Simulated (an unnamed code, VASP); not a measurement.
# The cost of calculations on BeTlH3

The system is a crystal of composition BeTlH3. A relaxation of cell and atoms at the r²SCAN+rVV10 level (10 atoms, 6×6×6 k mesh) took 84 s in the unnamed code, on 4 threads of an Arm Neoverse N1.

Starting cell: 10 atoms, space group R3m, edges of 5.607 Å, angles of 58.7°, 12.09 Å³ per atom. Relaxation of cell and atoms, computed with the unnamed code. Further output: fields on a grid. Settings: plane waves to 500 eV with PAW; a 6×6×6 k mesh; no spin polarisation. r²SCAN+rVV10 took 84 s on 4 threads of an Arm Neoverse N1. Result: relaxed volume 12.91 Å³/atom, gap 1.33 eV.

The cell is the same as at the start above. Single point with forces, stress and fields on a grid, computed with VASP 6.6.1. Settings: plane waves to 600 eV with PAW (Be, H, Tl_d); a 4×4×4 k mesh; no spin polarisation; PBEsol with 1 MPI rank on an Intel Xeon. Result: gap 0.48 eV, pressure 0.0 GPa, largest force 0.011 eV/Å.

The r²SCAN+rVV10 run was launched with `dft run input.yaml --threads 4 --pin off --max-ram 4608MiB --backend cpu --events-out ev --progress --plain --runs-dir out`.

Times are wall-clock times, each measured once on a host shared with other jobs, which makes it rough. The times of the unnamed code are those of a development build of December 2026. Gaps are read on the k mesh, which can miss the band edges. The results hold for the settings shown, and need not be converged.
